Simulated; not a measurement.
# Timings for C4H5ClN2Si: r²SCAN, CCSD(T) and more

C4H5ClN2Si (SMILES [SiH3]c1cncnc1Cl) has 13 atoms, and is taken here as neutral and with spin multiplicity 1. A run at the CCSD(T)/def2-SVP level (145 basis functions) took 72 s, on 2 threads of an Arm Neoverse V1. Every run below took under five minutes.

Neighbour distances include: C–Cl 1.74 Å, Si–C 1.88 Å, C–N 1.31 to 1.33 Å, C–C 1.40 Å. Single points, computed with an electronic-structure code. Each run used 2 threads of an Arm Neoverse V1.

| Method | Basis | Energy (hartree) | Correlation energy (hartree) | HOMO–LUMO gap (eV) | Dipole (D) | Wall time | Notes |
| --- | --- | --- | --- | --- | --- | --- | --- |
| PBE0 | def2-SVPD (211 functions) | −1013.63482 | – | 6.27 | 1.58 | 16 s | also forces |
| MP2 | def2-TZVPP (340 functions) | −1013.14553 | −1.32133 | – | – | 28 s | 16 frozen orbitals |
| CCSD(T) | def2-SVP (145 functions) | −1012.42400 | −1.15685 | – | – | 72 s | 16 frozen orbitals |

No ratio to PBE0/def2-SVPD is drawn for MP2/def2-TZVPP or CCSD(T)/def2-SVP, since the runs differ in settings.

Another geometry was used too. Neighbour distances include: C–Cl 1.72 Å, Si–C 1.89 Å, C–N 1.32 Å, C–C 1.39 Å. Single point, computed with an electronic-structure code. Settings: def2-SVP (145 functions); no search from other starts. r²SCAN-D4 took 6.3 s on 2 threads of an Arm Neoverse V1. Result: energy −1013.98643 hartree, HOMO–LUMO gap 4.25 eV.

The CCSD(T)/def2-SVP run was launched with `dft run input.yaml --threads 2 --pin off --max-ram 5220MiB --events-out events.jsonl --progress --plain --runs-dir runs`.

Each time is the wall time of a single run on a host shared with other jobs, which makes it rough. The program was a development build of December 2026, and later builds may differ in speed. Unless noted, its times include a search for a lower state from other starts. Results belong to these settings; their convergence is not shown here.
